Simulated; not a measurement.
Timings for GaSi2H4O: HF and r²SCAN

GaSi2H4O has 8 atoms, and is taken here as neutral and with spin multiplicity 2. A run at the r²SCAN-D4/def2-SVP level (102 basis functions) needed 3.3 s, on 2 threads of an Arm Neoverse V2.

Neighbour distances include: Ga–Si 2.38 to 2.73 Å, Ga–O 1.99 Å, Si–O 1.55 Å, Ga–H 1.58 Å. Single points, computed with an electronic-structure code. Settings: unrestricted. Hardware for each run: 2 threads of an Arm Neoverse V2.

Method     Basis                     Energy (hartree)  Wall time  Notes
r²SCAN-D4  def2-SVP (102 functions)  −2580.82595       3.3 s      no search from other starts
HF         STO-3G (45 functions)     −2548.25979       5.4 s

No ratio is drawn from the two times, since the runs differ in settings. ⟨S²⟩ of the unrestricted determinant reaches 1.70, against 0.75 for a pure spin state.

The r²SCAN-D4/def2-SVP run was launched with:
    dft run input.yaml --threads 2 --pin off --max-ram 4350MiB --events-out events.jsonl --progress --plain --runs-dir runs

Times are wall-clock times, each measured once on a host shared with other jobs, which makes it rough. The times of the program are those of a development build of December 2026. Unless noted, its times include a search for a lower state from other starts. Results belong to these settings; their convergence is not shown here.
